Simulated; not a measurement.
# What PBEsol and HSE06 cost for MgZn3O4

The system is a crystal of composition MgZn3O4. A run at the HSE06 level (16 atoms, 4×4×4 k mesh) took 7.6 min, on 4 threads of an Intel Xeon at 2.5 GHz (Skylake/Cascade Lake). Every run below took under ten minutes.

Cell: 16 atoms, space group Cmc2_1, edges of 5.196, 6.479 and 6.478 Å, angles of 120°, 90° and 90°, 11.80 Å³ per atom. Single points with bands on a path, run with an electronic-structure code. Settings: no spin polarisation. Hardware for each run: 4 threads of an Intel Xeon at 2.5 GHz (Skylake/Cascade Lake).
- PBEsol (plane waves to 420 eV with PAW; 4×4×4 mesh; also forces and stress): 19 s; gap 1.27 eV, pressure 0.0 GPa, largest force 0.002 eV/Å
- r²SCAN (plane waves to 500 eV with PAW; 6×6×6 mesh; also forces and stress): 87 s; gap 1.84 eV, pressure 0.1 GPa, largest force 0.100 eV/Å
- HSE06 (plane waves to 420 eV with PAW; 4×4×4 mesh): 7.6 min; gap 3.09 eV

No ratio to PBEsol is drawn for r²SCAN or HSE06, since the runs differ in settings. The gap is 1.82 eV wider with HSE06 than with PBEsol.

The HSE06 run was launched with `dft run input.yaml --threads 4 --pin off --max-ram 10240MiB --backend cpu --events-out ev --progress --plain --runs-dir out`.

Times are wall-clock times, each measured once on a host shared with other jobs, which makes it rough. The program was a development build of December 2026, and later builds may differ in speed. Gaps are read on the k mesh, which can miss the band edges. Results belong to these settings; their convergence is not shown here.
